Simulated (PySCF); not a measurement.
# The cost of calculations on CCuF4

CCuF4 has 6 atoms, and is taken here with a charge of +1 and with spin multiplicity 1. A run at the B3LYP-D3(BJ)/def2-TZVP level (200 basis functions) needed 8.6 s in PySCF, on 1 thread of an Arm Neoverse V1.

Neighbour distances: Cu–F 2.04 Å, C–F 1.28 to 1.41 Å. Single points, computed with PySCF 2.14.0 (with in-house routines). Settings: def2-TZVP (200 functions); density fitting. Each run used 1 thread of an Arm Neoverse V1.

| Method | Energy (hartree) | HOMO–LUMO gap (eV) | Wall time |
| --- | --- | --- | --- |
| LDA | −2072.30555 | 2.49 | 17 s |
| B3LYP-D3(BJ) | −2077.95898 | 5.03 | 8.6 s |
| PBE0-D3(BJ) | −2077.25350 | 5.84 | 9.1 s |
| ωB97X-D3(BJ) | −2077.91133 | 10.67 | 11 s |

On like hardware and at like settings, PBE0-D3(BJ) took about 0.54 times as long as LDA. A ratio under one can come from fewer iterations or a quieter host.

Each time is the wall time of a single run on a shared host, where other jobs can slow it. The results hold for the settings shown, and need not be converged.
